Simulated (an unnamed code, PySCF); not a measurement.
# What CCSD(T) cost for C6H10

C6H10 (SMILES C#CC(C)CC) has 16 atoms, and is taken here as neutral and with spin multiplicity 1. A run at the CCSD(T)/def2-SVP level (134 basis functions) needed 36 s in the unnamed code, on 2 threads of an AMD EPYC 7R43 (Zen 3).

Neighbour distances: C–C 1.20 to 1.54 Å, C–H 1.05 to 1.10 Å. NMR calculations, computed with PySCF 2.14.0 (with in-house routines). Settings: density fitting. Each one ran with 1 thread of an Arm Neoverse N1.
- LDA (aug-cc-pVDZ, 228 functions): mean C shielding 150.2 ppm, mean H shielding 29.89 ppm, HOMO–LUMO gap 5.98 eV
- PBE0 (pcSseg-1, 152 functions; also field gradients): mean C shielding 140.9 ppm, mean H shielding 30.33 ppm, HOMO–LUMO gap 8.81 eV

Another geometry was used too. Neighbour distances: C–C 1.22 to 1.54 Å, C–H 1.07 to 1.11 Å. Single points, run with the unnamed code. Hardware for each run: 2 threads of an AMD EPYC 7R43 (Zen 3).
- MP2 (def2-TZVPP, 326 functions; 6 frozen orbitals): 15 s; energy −234.06210 hartree, correlation energy −1.00772 hartree
- CCSD(T) (def2-SVP, 134 functions; 6 frozen orbitals): 36 s; energy −233.72810 hartree, correlation energy −0.92782 hartree

No ratio is drawn from the two times, since the runs differ in settings.

Neighbour distances: C–C 1.20 to 1.54 Å, C–H 1.05 to 1.10 Å. Single point, run with the unnamed code. Settings: def2-SVP (134 functions); no search from other starts. r²SCAN-D4 took 2.9 s on 2 threads of an AMD EPYC 7R43 (Zen 3). Result: energy −234.26542 hartree, HOMO–LUMO gap 7.33 eV.

The CCSD(T)/def2-SVP run was launched with `dft run input.yaml --threads 2 --pin off --max-ram 5220MiB --events-out events.jsonl --progress --plain --runs-dir runs`.

Times are wall-clock times, each measured once on a shared host, where other jobs can slow it. The unnamed code was a development build of December 2026, and later builds may differ in speed. Unless noted, its times include a search for a lower state from other starts. Results belong to these settings; their convergence is not shown here.
